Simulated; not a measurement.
C2H2STe: results and run times by method

C2H2STe (SMILES SC#C[TeH]) has 6 atoms, and is taken here as neutral and with spin multiplicity 1. A run at the CCSD(T)/def2-TZVPP level (182 basis functions) took 88 s, on 2 threads of an Arm Neoverse V1.

Neighbour distances include: C–Te 2.00 Å, C–S 1.67 Å, C–C 1.21 Å, Te–H 1.66 Å. Single points, run with an electronic-structure code. Settings: core potential. Each one ran with 2 threads of an Arm Neoverse V1.

Method     Basis                       Energy (hartree)  Correlation energy (hartree)  HOMO–LUMO gap (eV)  Dipole (D)  Wall time  Notes
BLYP-D4    def2-TZVPP (182 functions)  −743.52673        –                             3.62                –           2.2 s
revPBE-D4  def2-TZVPP (182 functions)  −743.56291        –                             3.71                –           2.0 s
B97M-V     def2-TZVPP (182 functions)  −743.48284        –                             4.07                –           9.5 s
r²SCAN-D4  def2-TZVPP (182 functions)  −743.62175        –                             4.10                0.85        6.0 s      also forces
HSE06-D4   def2-TZVPP (182 functions)  −743.35669        –                             4.76                –           3.3 s
LC-ωPBE    def2-TZVPP (182 functions)  −743.44094        –                             10.14               –           2.8 s
PBE0-D4    def2-TZVPP (182 functions)  −743.37016        –                             5.52                –           3.2 s
B2PLYP     def2-TZVPP (182 functions)  −743.22165        –                             –                   –           6.0 s      11 frozen orbitals
MP2        def2-QZVPP (326 functions)  −742.53992        −1.13247                      –                   –           15 s       11 frozen orbitals
RPA@PBE    def2-TZVPP (182 functions)  −742.70323        −1.36143                      –                   –           5.5 s      11 frozen orbitals
CCSD(T)    def2-TZVPP (182 functions)  −742.36690        −0.97563                      –                   –           88 s       11 frozen orbitals

At the same numerical settings on the same kind of machine, B2PLYP/def2-TZVPP took about 2.7 times as long as BLYP-D4/def2-TZVPP, RPA@PBE/def2-TZVPP about 2.5 times and CCSD(T)/def2-TZVPP about 40 times. No ratio to BLYP-D4/def2-TZVPP is drawn for r²SCAN-D4/def2-TZVPP or MP2/def2-QZVPP, since the runs differ in settings.

The CCSD(T)/def2-TZVPP run was launched with:
    dft run in.yaml --threads 2 --pin off --events-out ev --progress --plain --max-ram 4352MiB

Times are wall-clock times, each measured once on a shared host, where other jobs can slow it. The times of the program are those of a development build of December 2026. Unless noted, its times include a search for a lower state from other starts. Results belong to these settings; their convergence is not shown here.
